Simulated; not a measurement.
The cost of calculations on C4H4BF3

C4H4BF3 (SMILES C=CC(F)=CB(F)F) has 12 atoms, and is taken here as neutral and with spin multiplicity 1. A run at the CCSD(T)/def2-SVP level (132 basis functions) finished in 24 s, on 4 threads of an Arm Neoverse V2. Every run below took under a minute.

Neighbour distances include: C–F 1.34 Å, B–F 1.32 to 1.33 Å, C–C 1.34 to 1.46 Å, B–C 1.54 Å. Single points, run with an electronic-structure code. Each run used 4 threads of an Arm Neoverse V2.

Method   Basis                       Energy (hartree)  Correlation energy (hartree)  Wall time  Notes
MP2      def2-TZVPP (304 functions)  −478.56658        −1.45982                      6.3 s      8 frozen orbitals
CCSD(T)  def2-SVP (132 functions)    −477.75449        −1.22178                      24 s       8 frozen orbitals

No cost ratio is given, since the runs differ in settings.

Another geometry was used too. Neighbour distances include: C–F 1.34 Å, B–F 1.32 Å, C–C 1.33 to 1.45 Å, B–C 1.54 Å. Single point, run with an electronic-structure code. Settings: def2-SVP (132 functions); no search from other starts. r²SCAN-D4 took 1.4 s on 4 threads of an Arm Neoverse V2. Result: energy −478.70984 hartree.

The CCSD(T)/def2-SVP run was launched with:
    dft run input.yaml --threads 4 --pin off --max-ram 7830MiB --events-out events.jsonl --progress --plain --runs-dir runs

Times are wall-clock times, each measured once on a shared host, where other jobs can slow it. The times of the program are those of a development build of December 2026. Unless noted, its times include a search for a lower state from other starts. The results hold for the settings shown, and need not be converged.
